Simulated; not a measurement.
# C3H5AlZn: results and run times by method

C3H5AlZn has 10 atoms, and is taken here as neutral and with spin multiplicity 1. A run at the r²SCAN-D4/def2-SVP level (116 basis functions) finished in 4.5 s, on 2 threads of an Intel Xeon at 2.5 GHz (Skylake/Cascade Lake).

Neighbour distances include: Zn–C 2.17 Å, Al–C 1.99 to 2.15 Å, C–C 1.29 to 1.47 Å, Al–H 1.55 Å. Single points, computed with an electronic-structure code. Hardware for each run: 2 threads of an Intel Xeon at 2.5 GHz (Skylake/Cascade Lake).
- r²SCAN-D4 (def2-SVP, 116 functions; no search from other starts): 4.5 s; energy −2138.51616 hartree, HOMO–LUMO gap 2.38 eV
- HF (STO-3G, 47 functions): 8.4 s; energy −2111.20434 hartree

No ratio is drawn from the two times, since the runs differ in settings.

The r²SCAN-D4/def2-SVP run was launched with `dft run input.yaml --threads 2 --pin off --max-ram 4350MiB --events-out events.jsonl --progress --plain --runs-dir runs`.

Times are wall-clock times, each measured once on a shared host, where other jobs can slow it. The times of the program are those of a development build of December 2026. Unless noted, its times include a search for a lower state from other starts. Results belong to these settings; their convergence is not shown here.
